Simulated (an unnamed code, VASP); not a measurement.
# The cost of calculations on OsSbSe

The system is a crystal of composition OsSbSe. A relaxation of cell and atoms at the r²SCAN+rVV10 level (12 atoms, 4×4×4 k mesh) needed 88 s in the unnamed code, on one NVIDIA H100 GPU and 2 threads of an AMD EPYC 7R13 (Zen 3).

Starting cell: 12 atoms, space group P2_1/c, edges of 6.379, 6.303 and 6.420 Å, angles of 90°, 113° and 90°, 19.80 Å³ per atom. Relaxation of cell and atoms, run with the unnamed code. Settings: plane waves to 500 eV with PAW; a 4×4×4 k mesh; no spin polarisation. r²SCAN+rVV10 took 88 s on one NVIDIA H100 GPU and 2 threads of an AMD EPYC 7R13 (Zen 3). Result: relaxed volume 19.95 Å³/atom, gap 1.27 eV.

The cell is the same as at the start above. Single point with forces and stress, computed with VASP 6.6.1. Settings: plane waves to 600 eV with PAW (Os, Sb, Se); a 4×4×4 k mesh; no spin polarisation; PBEsol. Result: gap 1.14 eV, pressure 0.3 GPa, largest force 0.079 eV/Å.

Each time is the wall time of a single run on a host shared with other jobs, which makes it rough. Other jobs may have used the GPU too. The unnamed code was a development build of December 2026, and later builds may differ in speed. Gaps are read on the k mesh, which can miss the band edges. The results hold for the settings shown, and need not be converged.
